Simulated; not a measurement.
# PH4 at 14 levels of theory: results, times and hardware

PH4 has 5 atoms, and is taken here with a charge of −1 and with spin multiplicity 5, which need not be its ground state. A run at the CCSDT(Q)/aug-cc-pVDZ level (63 basis functions) needed 2.6 min, on 1 thread of an Arm Neoverse V1. Every run below took under five minutes.

Neighbour distances: P–H 1.45 to 1.51 Å. Single points, computed with an electronic-structure code. Each one ran with 1 thread of an Arm Neoverse V1.

| Method | Basis | Energy (hartree) | Correlation energy (hartree) | Wall time | Notes |
| --- | --- | --- | --- | --- | --- |
| LDA | aug-cc-pVDZ (63 functions) | −342.07944 | – | 4.9 s | unrestricted |
| PBE | aug-cc-pVDZ (63 functions) | −343.22911 | – | 12 s | unrestricted |
| r²SCAN | aug-cc-pVDZ (63 functions) | −343.36615 | – | 28 s | unrestricted; also forces |
| HF | aug-cc-pVDZ (63 functions) | −342.67511 | – | 3.5 s | unrestricted |
| B3LYP | aug-cc-pVDZ (63 functions) | −343.40813 | – | 11 s | unrestricted |
| BHLYP | aug-cc-pVDZ (63 functions) | −343.35768 | – | 6.5 s | unrestricted |
| ωB97M-V | aug-cc-pVDZ (63 functions) | −343.31533 | – | 35 s | unrestricted; also forces |
| B2PLYP | aug-cc-pVDZ (63 functions) | −343.22873 | – | 18 s | 5 frozen orbitals; unrestricted |
| MP2 | STO-3G (13 functions) | −338.25749 | −0.01785 | 0.09 s | 5 frozen orbitals; unrestricted |
| RPA@PBE | aug-cc-pVDZ (63 functions) | −342.99425 | −0.33728 | 27 s | 5 frozen orbitals; unrestricted |
| FIC-NEVPT4(SD)(8,6) | STO-3G (13 functions) | −338.27350 | – | 0.57 s | restricted open-shell |
| CCSD(T) | aug-cc-pVDZ (63 functions) | −342.87311 | −0.19800 | 49 s | 5 frozen orbitals; unrestricted; also forces |
| CCSDT | 6-31G (21 functions) | −342.53992 | −0.09410 | 3.5 s | 5 frozen orbitals; restricted open-shell; also forces |
| CCSDT(Q) | aug-cc-pVDZ (63 functions) | −342.87543 | −0.20032 | 2.6 min | 5 frozen orbitals; unrestricted |

No ratio to PBE/aug-cc-pVDZ is drawn for the higher levels, because of different settings or searches for a lower state. The highest filled level lies above zero in at least one run, where the extra charge is then held only by the finite basis. CCSDT(Q)/aug-cc-pVDZ lies 2.32 millihartree below CCSD(T)/aug-cc-pVDZ.

The CCSDT(Q)/aug-cc-pVDZ run was launched with `dft run in.yaml --threads 1 --pin off --events-out ev --progress --plain --max-ram 2393MiB`.

Each time is the wall time of a single run on a host shared with other jobs, which makes it rough. The program was a development build of December 2026, and later builds may differ in speed. Unless noted, its times include a search for a lower state from other starts. Results belong to these settings; their convergence is not shown here.
